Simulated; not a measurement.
# HgCdS2 at 2 levels of theory: results, times and hardware

The system is a periodic cell of composition HgCdS2. A run at the HSE06 level (64 atoms, 1×1×1 k mesh) took 42 s, on one NVIDIA GB300 GPU and 8 threads of an Arm Neoverse V2. Every run below took under a minute.

Cell: 64 atoms, space group P1, edges of 11.700 Å, angles of 90°, 25.02 Å³ per atom. Single point with forces, populations and analysis of states, run with an electronic-structure code. Settings: plane waves to 420 eV with PAW; a 1×1×1 k mesh; no spin polarisation. HSE06 took 42 s on one NVIDIA GB300 GPU and 8 threads of an Arm Neoverse V2. Result: gap 1.24 eV, largest force 0.094 eV/Å.

Starting cell: 64 atoms, space group P1, edges of 11.702 Å, angles of 90°, 25.04 Å³ per atom. Relaxation of the atoms and part of the cell, run with an electronic-structure code. Further output: populations. Settings: plane waves to 420 eV with PAW; a 1×1×1 shifted k mesh; no spin polarisation; symmetry off. PBEsol took 6.7 s on one NVIDIA GB300 GPU and 8 threads of an Arm Neoverse V2. Result: relaxed volume 25.02 Å³/atom, gap 1.32 eV.

The HSE06 run was launched with `dft run in.yaml --threads 8 --pin off --max-ram 118750MiB --runs-dir r --events-out ev --progress --plain --backend cuda --devices 0,`.

Each time is the wall time of a single run on a shared host, where other jobs can slow it. Other jobs may have used the GPU too. The program was a development build of December 2026, and later builds may differ in speed. Gaps are read on the k mesh, which can miss the band edges. Results belong to these settings; their convergence is not shown here.
